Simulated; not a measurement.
# The cost of calculations on MgBH3O

MgBH3O has 6 atoms, and is taken here as neutral and with spin multiplicity 1. A run at the CCSD(T)/def2-TZVPP level (136 basis functions) took 15 s, on 2 threads of an Arm Neoverse V2. Every run below took under a minute.

Neighbour distances include: Mg–B 2.32 Å, B–O 1.36 Å, Mg–H 1.72 Å, O–H 0.96 Å. Single points, run with an electronic-structure code. Settings: def2-TZVPP (136 functions). Hardware for each run: 2 threads of an Arm Neoverse V2.

| Method | Energy (hartree) | Correlation energy (hartree) | HOMO–LUMO gap (eV) | Wall time | Notes |
| --- | --- | --- | --- | --- | --- |
| PBE-D4 | −301.73473 | – | – | 1.1 s |  |
| r²SCAN-D4 | −301.89773 | – | – | 2.2 s |  |
| B3LYP-D4 | −302.02114 | – | – | 1.3 s |  |
| PBE0-D4 | −301.75944 | – | 4.67 | 1.2 s |  |
| ωB97M-V | −301.93057 | – | – | 4.6 s |  |
| CCSD(T) | −301.52586 | −0.59132 | – | 15 s | 3 frozen orbitals |

On like hardware and at like settings, r²SCAN-D4 took about 2.0 times as long as PBE-D4, ωB97M-V about 4.2 times and CCSD(T) about 14 times.

The CCSD(T) run was launched with `dft run in.yaml --threads 2 --pin off --events-out ev --progress --plain --max-ram 4352MiB`.

Times are wall-clock times, each measured once on a host shared with other jobs, which makes it rough. The program was a development build of December 2026, and later builds may differ in speed. Unless noted, its times include a search for a lower state from other starts. Results belong to these settings; their convergence is not shown here.
